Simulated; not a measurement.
# Ge2SiH3Cl at 2 levels of theory: results, times and hardware

Ge2SiH3Cl has 7 atoms, and is taken here as neutral and with spin multiplicity 1. A run at the r²SCAN-D4/def2-SVP level (115 basis functions) took 1.9 s, on 2 threads of an Intel Xeon 6975P-C (Granite Rapids). Every run below took under ten seconds.

Neighbour distances: Ge–Ge 2.42 Å, Ge–Cl 2.29 to 2.54 Å, Ge–Si 2.44 Å, Si–H 1.47 to 1.48 Å. Single points, run with an electronic-structure code. Hardware for each run: 2 threads of an Intel Xeon 6975P-C (Granite Rapids).

| Method | Basis | Energy (hartree) | HOMO–LUMO gap (eV) | Wall time | Notes |
| --- | --- | --- | --- | --- | --- |
| r²SCAN-D4 | def2-SVP (115 functions) | −4904.69793 | 2.07 | 1.9 s | no search from other starts |
| HF | STO-3G (57 functions) | −4845.42499 | – | 0.56 s |  |

No ratio is drawn from the two times, since the runs differ in settings.

The r²SCAN-D4/def2-SVP run was launched with `dft run input.yaml --threads 2 --pin off --max-ram 4350MiB --events-out events.jsonl --progress --plain --runs-dir runs`.

Times are wall-clock times, each measured once on a host shared with other jobs, which makes it rough. The program was a development build of December 2026, and later builds may differ in speed. Unless noted, its times include a search for a lower state from other starts. The results hold for the settings shown, and need not be converged.
